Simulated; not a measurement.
Timings for GaBH5S: PBE, CCSD(T) and more

GaBH5S has 8 atoms, and is taken here with a charge of +1 and with spin multiplicity 1. A run at the CCSD(T)/def2-TZVPP level (191 basis functions) finished in 18 s, on 2 threads of an Intel Xeon 6975P-C (Granite Rapids).

Neighbour distances: Ga–S 2.67 Å, Ga–B 2.26 Å, S–H 1.35 Å, B–H 1.19 to 1.22 Å. Single points, run with an electronic-structure code. Settings: def2-TZVPP (191 functions). Each run used 2 threads of an Intel Xeon 6975P-C (Granite Rapids).

Method     Energy (hartree)  Correlation energy (hartree)  HOMO–LUMO gap (eV)  Wall time  Notes
PBE-D4     −2350.13268       –                             –                   1.1 s
r²SCAN-D4  −2350.57757       –                             –                   2.2 s
B3LYP-D4   −2350.73279       –                             –                   1.6 s
PBE0-D4    −2350.20905       –                             4.95                1.7 s
ωB97M-V    −2350.48167       –                             –                   4.3 s
CCSD(T)    −2348.69888       −0.56787                      –                   18 s       15 frozen orbitals

On like hardware and at like settings, r²SCAN-D4 took about 1.9 times as long as PBE-D4, ωB97M-V about 3.7 times and CCSD(T) about 15 times.

The CCSD(T) run was launched with:
    dft run in.yaml --threads 2 --pin off --events-out ev --progress --plain --max-ram 4352MiB

Each time is the wall time of a single run on a host shared with other jobs, which makes it rough. The times of the program are those of a development build of December 2026. Unless noted, its times include a search for a lower state from other starts. The results hold for the settings shown, and need not be converged.
